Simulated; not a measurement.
# C3H3ClF2O at 2 levels of theory: results, times and hardware

C3H3ClF2O (SMILES FC=C(Cl)OCF) has 10 atoms, and is taken here as neutral and with spin multiplicity 1. A run at the r²SCAN-D4/def2-SVP level (117 basis functions) needed 2.1 s, on 2 threads of an Intel Xeon at 2.7 GHz. Every run below took under ten seconds.

Neighbour distances include: C–Cl 1.73 Å, C–F 1.34 to 1.37 Å, C–O 1.35 to 1.38 Å, C–C 1.33 Å. Single points, computed with an electronic-structure code. Each one ran with 2 threads of an Intel Xeon at 2.7 GHz.

| Method | Basis | Energy (hartree) | Wall time | Notes |
| --- | --- | --- | --- | --- |
| r²SCAN-D4 | def2-SVP (117 functions) | −850.51893 | 2.1 s | no search from other starts |
| HF | STO-3G (42 functions) | −838.39932 | 0.45 s |  |

No cost ratio is given, since the runs differ in settings.

The r²SCAN-D4/def2-SVP run was launched with `dft run input.yaml --threads 2 --pin off --max-ram 4350MiB --events-out events.jsonl --progress --plain --runs-dir runs`.

Each time is the wall time of a single run on a host shared with other jobs, which makes it rough. The times of the program are those of a development build of December 2026. Unless noted, its times include a search for a lower state from other starts. Results belong to these settings; their convergence is not shown here.
